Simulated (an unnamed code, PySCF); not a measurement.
# What M06-2X cost for Si2H3O

Si2H3O has 6 atoms, and is taken here with a charge of +1 and with spin multiplicity 3, which need not be its ground state. A run at the M06-2X/def2-TZVP level (123 basis functions) took 33 s in PySCF, on 1 thread of an Intel Xeon at 2.7 GHz.

Neighbour distances: Si–O 1.60 to 1.69 Å, Si–H 1.45 to 1.52 Å. Single point, run with PySCF 2.14.0 (with in-house routines). Settings: def2-TZVP (123 functions); unrestricted; density fitting. M06-2X took 33 s on 1 thread of an Intel Xeon at 2.7 GHz. Result: energy −655.58362 hartree.

Another geometry was used too. Neighbour distances: Si–O 1.53 to 1.78 Å, Si–H 1.46 Å. Single point, run with the unnamed code. Settings: def2-SVP (65 functions); unrestricted; no search from other starts; r²SCAN-D4 on 2 threads of an Intel Xeon Platinum 8259CL (Cascade Lake). Result: energy −655.27370 hartree.

The r²SCAN-D4/def2-SVP run was launched with `dft run input.yaml --threads 2 --pin off --max-ram 4350MiB --events-out events.jsonl --progress --plain --runs-dir runs`.

Each time is the wall time of a single run on a shared host, where other jobs can slow it. The unnamed code was a development build of December 2026. Results belong to these settings; their convergence is not shown here.
